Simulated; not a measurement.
# TiCl3: results and run times by method

TiCl3 has 4 atoms, and is taken here with a charge of +1 and with spin multiplicity 3, which need not be its ground state. A run at the PBE0-D4/def2-TZVP level (156 basis functions) finished in 13 s, on 4 threads of an Arm Neoverse V1. Every run below took under a minute.

Neighbour distances: Ti–Cl 2.19 Å. Single points, computed with an electronic-structure code. Settings: def2-TZVP (156 functions); unrestricted; no search from other starts. Each one ran with 4 threads of an Arm Neoverse V1.
- PBE-D4 (started from an earlier run): 3.0 s; energy −2229.13354 hartree
- r²SCAN-D4 (started from an earlier run): 8.0 s; energy −2229.78647 hartree
- PBE0-D4: 13 s; energy −2229.23797 hartree

No ratio to PBE-D4 is drawn for r²SCAN-D4 or PBE0-D4, because of different settings or a start from an earlier run.

The PBE0-D4 run was launched with `dft run in.yaml --threads 4 --pin off --events-out ev --progress --plain --max-ram 3916MiB`.

Each time is the wall time of a single run on a host shared with other jobs, which makes it rough. The program was a development build of December 2026, and later builds may differ in speed. The results hold for the settings shown, and need not be converged.
